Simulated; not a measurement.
# Timings for C8H2: PBE, HSE06 and more

The system is a slab of composition C8H2. A relaxation of the atoms at the HSE06 level (10 atoms, 6×6×1 k mesh) needed 38 s, on 2 threads of an Intel Xeon at 2.3 GHz. Every run below took under a minute.

Starting cell: 10 atoms, edges of 2.522, 2.522 and 19.915 Å, angles of 90°, 90° and 60°. Relaxations of the atoms, run with an electronic-structure code. Further output: fields on a grid. Settings: no spin polarisation. Each run used 2 threads of an Intel Xeon at 2.3 GHz.

| Method | Basis | k mesh | Gap (eV) | Wall time |
| --- | --- | --- | --- | --- |
| PBE | PAW, 420 eV | 8×8×1 | 2.84 | 5.8 s |
| r²SCAN | PAW, 500 eV | 8×8×1 | 3.29 | 12 s |
| HSE06 | PAW, 420 eV | 6×6×1 | 3.57 | 38 s |

No ratio to PBE is drawn for r²SCAN or HSE06, since the runs differ in settings.

The HSE06 run was launched with `dft run input.yaml --threads 2 --pin off --max-ram 6144MiB --backend cpu --events-out ev --progress --plain --runs-dir out`.

Each time is the wall time of a single run on a shared host, where other jobs can slow it. The times of the program are those of a development build of December 2026. Gaps lie between the cell's highest filled and lowest empty level on the k mesh. Results belong to these settings; their convergence is not shown here.
